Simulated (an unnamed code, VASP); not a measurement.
# How long does r²SCAN take for Hf4?

The system is an interface cell of composition Hf4. A relaxation of the atoms and part of the cell at the r²SCAN level (4 atoms, 18×18×8 k mesh) finished in 72 s in the unnamed code, on 4 threads of an Intel Xeon 6975P-C (Granite Rapids).

Starting cell: 4 atoms, edges of 3.198, 3.198 and 10.089 Å, angles of 90°, 90° and 120°. Relaxation of the atoms and part of the cell, run with the unnamed code. Further output: fields on a grid. Settings: plane waves to 500 eV with PAW (an earlier set); an 18×18×8 k mesh; no spin polarisation. r²SCAN took 72 s on 4 threads of an Intel Xeon 6975P-C (Granite Rapids). Result: no gap.

Another structure of this composition: 4 atoms, edges of 3.207, 3.207 and 10.118 Å, angles of 90°, 90° and 120°. Single point with forces and stress, computed with VASP 6.6.1. Settings: plane waves to 400 eV with PAW (Hf_pv); an 18×18×8 k mesh; no spin polarisation; PBE. Result: no gap.

The r²SCAN run was launched with `dft run input.yaml --threads 4 --pin off --max-ram 10240MiB --backend cpu --events-out ev --progress --plain --runs-dir out`.

Times are wall-clock times, each measured once on a host shared with other jobs, which makes it rough. The times of the unnamed code are those of a development build of December 2026. The results hold for the settings shown, and need not be converged.
